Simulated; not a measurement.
# CH4S2 at 6 levels of theory: results, times and hardware

CH4S2 has 7 atoms, and is taken here as neutral and with spin multiplicity 1. A run at the CCSD(T)/def2-TZVPP level (171 basis functions) finished in 9.0 s, on 2 threads of an Intel Xeon 6975P-C (Granite Rapids). Every run below took under ten seconds.

Neighbour distances: C–S 1.60 Å, S–H 1.34 Å, C–H 1.09 Å. No bond of normal length joins CH2S and H2S, which come within 3.16 Å. Single points, run with an electronic-structure code. Settings: def2-TZVPP (171 functions). Each run used 2 threads of an Intel Xeon 6975P-C (Granite Rapids).

| Method | Energy (hartree) | Correlation energy (hartree) | HOMO–LUMO gap (eV) | Wall time | Notes |
| --- | --- | --- | --- | --- | --- |
| PBE-D4 | −836.49855 | – | – | 0.75 s |  |
| r²SCAN-D4 | −836.81208 | – | – | 1.6 s |  |
| B3LYP-D4 | −836.94446 | – | – | 1.1 s |  |
| PBE0-D4 | −836.56574 | – | 4.20 | 1.1 s |  |
| ωB97M-V | −836.82230 | – | – | 2.7 s |  |
| CCSD(T) | −835.86401 | −0.60426 | – | 9.0 s | 11 frozen orbitals |

At the same numerical settings on the same kind of machine, ωB97M-V took about 1.7 times as long as r²SCAN-D4, and CCSD(T) about 5.6 times.

The CCSD(T) run was launched with `dft run in.yaml --threads 2 --pin off --events-out ev --progress --plain --max-ram 4352MiB`.

Each time is the wall time of a single run on a shared host, where other jobs can slow it. The times of the program are those of a development build of December 2026. Unless noted, its times include a search for a lower state from other starts. The results hold for the settings shown, and need not be converged.
